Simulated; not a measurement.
# Mg31TiS32 at 2 levels of theory: results, times and hardware

The system is a supercell of composition Mg31TiS32 with a charge of +2 per cell. A run at the HSE06 level (64 atoms, 1×1×1 shifted k mesh) finished in 29 s, on one NVIDIA GB300 GPU and 8 threads of an Arm Neoverse V2. Every run below took under a minute.

Cell: 64 atoms, edges of 11.303 Å, angles of 90°, 22.56 Å³ per atom. Single points with forces, populations and analysis of states, computed with an electronic-structure code. Settings: a 1×1×1 shifted k mesh; no spin polarisation; symmetry off. Each run used one NVIDIA GB300 GPU and 8 threads of an Arm Neoverse V2.
- r²SCAN (plane waves to 500 eV with PAW): 6.5 s; gap 2.15 eV, largest force 0.141 eV/Å
- HSE06 (plane waves to 420 eV with PAW): 29 s; gap 2.97 eV, largest force 0.048 eV/Å

No cost ratio is given, since the runs differ in settings.

The HSE06 run was launched with `dft run in.yaml --threads 8 --pin off --max-ram 118750MiB --runs-dir r --events-out ev --progress --plain --backend cuda --devices 0,`.

Times are wall-clock times, each measured once on a shared host, where other jobs can slow it. Other jobs may have used the GPU too. The times of the program are those of a development build of December 2026. Gaps lie between the cell's highest filled and lowest empty level on the k mesh. The results hold for the settings shown, and need not be converged.
